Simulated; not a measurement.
# What HF and r²SCAN cost for CH5F3Si2

CH5F3Si2 (SMILES C=[Si](F)F.F[SiH3]) has 11 atoms, and is taken here as neutral and with spin multiplicity 1. A run at the r²SCAN-D4/def2-SVP level (117 basis functions) needed 1.2 s, on 2 threads of an Intel Xeon 6975P-C (Granite Rapids).

Neighbour distances: Si–F 1.59 to 1.62 Å, Si–C 1.74 Å, Si–H 1.45 Å, C–H 1.07 Å. No bond of normal length joins CH2F2Si and SiH3F, which come within 2.92 Å. Single points, computed with an electronic-structure code. Each one ran with 2 threads of an Intel Xeon 6975P-C (Granite Rapids).
- r²SCAN-D4 (def2-SVP, 117 functions; no search from other starts): 1.2 s; energy −919.05928 hartree, HOMO–LUMO gap 4.17 eV
- HF (STO-3G, 43 functions): 0.16 s; energy −905.55709 hartree

No ratio is drawn from the two times, since the runs differ in settings.

The r²SCAN-D4/def2-SVP run was launched with `dft run input.yaml --threads 2 --pin off --max-ram 4350MiB --events-out events.jsonl --progress --plain --runs-dir runs`.

Each time is the wall time of a single run on a host shared with other jobs, which makes it rough. The times of the program are those of a development build of December 2026. Unless noted, its times include a search for a lower state from other starts. Results belong to these settings; their convergence is not shown here.
